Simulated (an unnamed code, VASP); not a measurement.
# What PBE and HSE06 cost for YAl31O47

The system is a supercell of composition YAl31O47. A run at the HSE06 level (79 atoms, 1×1×1 k mesh) finished in 11 s in the unnamed code, on one NVIDIA H100 GPU and 4 threads of an AMD EPYC 7R13 (Zen 3).

Cell: 79 atoms, edges of 10.361 Å, angles of 55.3°, 8.87 Å³ per atom. Single points with forces, computed with the unnamed code. Settings: no spin polarisation. Each run used one NVIDIA H100 GPU and 4 threads of an AMD EPYC 7R13 (Zen 3).
- PBE (plane waves to 420 eV with PAW (an earlier set); 1×1×1 shifted mesh): 11 s; gap 3.73 eV, largest force 0.054 eV/Å
- r²SCAN (plane waves to 500 eV with PAW (an earlier set); 1×1×1 mesh): 4.3 s; gap 4.27 eV, largest force 0.206 eV/Å
- HSE06 (plane waves to 420 eV with PAW (an earlier set); 1×1×1 mesh): 11 s; gap 4.91 eV, largest force 0.243 eV/Å

No ratio to PBE is drawn for r²SCAN or HSE06, since the runs differ in settings. A busy host probably lengthened the run of PBE.

Cell: 79 atoms, edges of 10.361 Å, angles of 55.3°, 8.87 Å³ per atom. Its atoms' positions may differ from those above. Single points with forces and stress, computed with VASP 6.6.1. Settings: a 1×1×1 k mesh; no spin polarisation.
- PBE (plane waves to 520 eV with PAW (Al, O, Y_sv)): gap 3.04 eV, pressure 3.2 GPa, largest force 0.021 eV/Å
- r²SCAN (plane waves to 580 eV with PAW (Al, O, Y_sv)): gap 3.41 eV, pressure −4.5 GPa, largest force 0.199 eV/Å
- HSE06 (plane waves to 520 eV with PAW (Al, O, Y_sv); PRECFOCK = Fast): gap 4.15 eV, pressure −4.8 GPa, largest force 0.282 eV/Å

From PBE to HSE06 the gap goes from 3.04 to 4.15 eV. r²SCAN and HSE06 include a first step with PBE.

Each step of the HSE06 (VASP) run was launched with `mpirun -np 4 vasp_gam > vasp.out`.

Each time is the wall time of a single run on a host shared with other jobs, which makes it rough. Other jobs may have used the GPU too. The unnamed code was a development build of December 2026, and later builds may differ in speed. Gaps lie between the cell's highest filled and lowest empty level on the k mesh. The 1×1×1 mesh is coarse, and a denser one would cost more. The results hold for the settings shown, and need not be converged.
